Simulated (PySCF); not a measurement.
# Timings for C6H9BFN: HCTH407 and PBE0

C6H9BFN (SMILES [BH3-][NH2+]c1ccccc1F) has 18 atoms, and is taken here as neutral and with spin multiplicity 1. An NMR calculation at the PBE0/pcSseg-1 level (198 basis functions) finished in 48 s in PySCF, on 1 thread of an Arm Neoverse V1.

Neighbour distances include: C–F 1.35 Å, C–N 1.42 Å, B–N 1.69 Å, C–C 1.38 to 1.39 Å. NMR calculations, computed with PySCF 2.14.0 (with in-house routines). Settings: density fitting. Hardware for each run: 1 thread of an Arm Neoverse V1.

| Method | Basis | Mean C shielding (ppm) | Mean H shielding (ppm) | HOMO–LUMO gap (eV) | Wall time | Notes |
| --- | --- | --- | --- | --- | --- | --- |
| HCTH407 | pcseg-1 (171 functions) | 61.7 | 26.62 | 4.79 | 24 s | continuum solvent, acetonitrile |
| PBE0 | pcSseg-1 (198 functions) | 51.5 | 26.51 | 6.59 | 48 s | also field gradients and fields on a grid |

No cost ratio is given, since the runs differ in settings.

Times are wall-clock times, each measured once on a host shared with other jobs, which makes it rough. Results belong to these settings; their convergence is not shown here.
